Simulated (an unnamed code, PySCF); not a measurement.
C3H3BCl2: results and run times by method

C3H3BCl2 (SMILES BC1C(Cl)=C1Cl) has 9 atoms, and is taken here as neutral and with spin multiplicity 1. A TDDFT calculation at the PBE0/def2-SVPD level (158 basis functions) took 12 s in PySCF, on 1 thread of an Arm Neoverse V1.

Neighbour distances include: C–Cl 1.67 Å, C–C 1.29 to 1.55 Å, B–C 1.54 Å, C–H 1.09 Å. TDDFT calculations with polarisability, run with PySCF 2.14.0 (with in-house routines). Settings: def2-SVPD (158 functions); density fitting. Each run used 1 thread of an Arm Neoverse V1.

Method   Lowest singlet excitation (eV)  HOMO–LUMO gap (eV)  Wall time  Notes
HCTH407  3.39                            3.30                8.1 s      1 singlet; continuum solvent, chloroform
PBE0     3.91                            5.28                12 s       6 singlets and 2 triplets

No cost ratio is given, since the runs differ in settings.

Neighbour distances include: C–Cl 1.67 Å, C–C 1.29 to 1.55 Å, B–C 1.54 Å, C–H 1.09 Å. Single point, computed with the unnamed code. Settings: def2-SVP (107 functions); no search from other starts. r²SCAN-D4 result: energy −1060.70456 hartree.

The r²SCAN-D4/def2-SVP run was launched with:
    dft run input.yaml --threads 2 --pin off --max-ram 4350MiB --events-out events.jsonl --progress --plain --runs-dir runs

Times are wall-clock times, each measured once on a host shared with other jobs, which makes it rough. The unnamed code was a development build of December 2026. The results hold for the settings shown, and need not be converged.
